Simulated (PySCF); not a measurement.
# What ωB97X-D and PBE0 cost for C4H10N2OSi2

C4H10N2OSi2 (SMILES N#CCO[SiH]1CC[SiH2]N1) has 19 atoms, and is taken here as neutral and with spin multiplicity 1. An NMR calculation at the PBE0/pcSseg-1 level (217 basis functions) took 36 s in PySCF, on 1 thread of an Arm Neoverse V2. Every run below took under a minute.

Neighbour distances include: Si–O 1.68 Å, Si–N 1.73 to 1.75 Å, Si–C 1.88 to 1.89 Å, C–O 1.39 Å. NMR calculations, run with PySCF 2.14.0 (with in-house routines). Settings: pcSseg-1 (217 functions); density fitting. Hardware for each run: 1 thread of an Arm Neoverse V2.

| Method | Mean C shielding (ppm) | Mean H shielding (ppm) | HOMO–LUMO gap (eV) | Wall time | Notes |
| --- | --- | --- | --- | --- | --- |
| PBE0 | 137.8 | 28.46 | 7.80 | 36 s | also field gradients |
| ωB97X-D | 138.1 | 28.65 | 11.50 | 43 s |  |

No ratio is drawn from the two times, since the runs differ in settings.

Each time is the wall time of a single run on a host shared with other jobs, which makes it rough. Results belong to these settings; their convergence is not shown here.
